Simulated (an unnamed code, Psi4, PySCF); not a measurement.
# The cost of calculations on C3H8N

C3H8N (SMILES C[C](C)N) has 12 atoms, and is taken here as neutral and with spin multiplicity 2. A run at the CCSD(T)/def2-SVP level (96 basis functions) finished in 14 s in the unnamed code, on 2 threads of an Intel Xeon 6975P-C (Granite Rapids).

Neighbour distances: C–N 1.41 Å, C–C 1.49 Å, N–H 1.02 Å, C–H 1.10 to 1.11 Å. Single points, computed with the unnamed code. Settings: unrestricted. Hardware for each run: 2 threads of an Intel Xeon 6975P-C (Granite Rapids).
- PBE0 (def2-TZVPD, 220 functions; also forces): 5.1 s; energy −173.69451 hartree, dipole 0.89 D
- MP2 (def2-TZVPP, 236 functions; 4 frozen orbitals): 3.9 s; energy −173.45734 hartree, correlation energy −0.71681 hartree
- CCSD(T) (def2-SVP, 96 functions; 4 frozen orbitals): 14 s; energy −173.20209 hartree, correlation energy −0.65470 hartree

No ratio to PBE0/def2-TZVPD is drawn for MP2/def2-TZVPP or CCSD(T)/def2-SVP, since the runs differ in settings.

Another geometry was used too. Neighbour distances: C–N 1.40 Å, C–C 1.49 Å, N–H 1.02 Å, C–H 1.10 to 1.11 Å. Single points, computed with PySCF 2.14.0 (with in-house routines). Settings: unrestricted; density fitting. Hardware for each run: 1 thread of an Intel Xeon at 2.7 GHz.
- TPSS-D3(BJ) (aug-cc-pVDZ, 164 functions): energy −173.89999 hartree, dipole 0.97 D
- ωB97X-D3(BJ) (def2-TZVP, 172 functions): energy −173.99200 hartree, dipole 0.94 D

Another geometry was used too. Neighbour distances: C–N 1.46 Å, C–C 1.52 Å, N–H 1.01 Å, C–H 1.09 Å. Single point, run with Psi4 1.11. Settings: def2-SVP (96 functions); unrestricted; density fitting. PBE-D3(BJ) result: energy −173.46686 hartree, dipole 0.94 D.

The CCSD(T)/def2-SVP run was launched with `dft run input.yaml --threads 2 --pin off --max-ram 4350MiB --events-out events.jsonl --progress --plain --runs-dir runs`.

Times are wall-clock times, each measured once on a shared host, where other jobs can slow it. The times of the unnamed code are those of a development build of December 2026. Unless noted, its times include a search for a lower state from other starts. Results belong to these settings; their convergence is not shown here.
